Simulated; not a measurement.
The cost of calculations on GeSi2H5

GeSi2H5 (SMILES [Ge-4].[H+].[H+].[H+].[H+].[Si-]#[SiH]) has 8 atoms, and is taken here with a charge of −1 and with spin multiplicity 1. A run at the r²SCAN-D4/def2-SVPD level (126 basis functions) finished in 1.4 s, on 2 threads of an Intel Xeon 6975P-C (Granite Rapids). Every run below took under ten seconds.

Neighbour distances: Si–Si 2.18 Å, Si–H 1.47 Å. No bond of normal length joins its 6 pieces, which come within 2.08 Å. Single points, computed with an electronic-structure code. Hardware for each run: 2 threads of an Intel Xeon 6975P-C (Granite Rapids).

Method     Basis                      Energy (hartree)  HOMO–LUMO gap (eV)  Wall time  Notes
r²SCAN-D4  def2-SVPD (126 functions)  −2658.25997       1.04                1.4 s      no search from other starts
HF         STO-3G (41 functions)      −2625.09708       –                   0.22 s

No ratio is drawn from the two times, since the runs differ in settings.

The r²SCAN-D4/def2-SVPD run was launched with:
    dft run input.yaml --threads 2 --pin off --max-ram 4350MiB --events-out events.jsonl --progress --plain --runs-dir runs

Each time is the wall time of a single run on a host shared with other jobs, which makes it rough. The program was a development build of December 2026, and later builds may differ in speed. Unless noted, its times include a search for a lower state from other starts. Results belong to these settings; their convergence is not shown here.
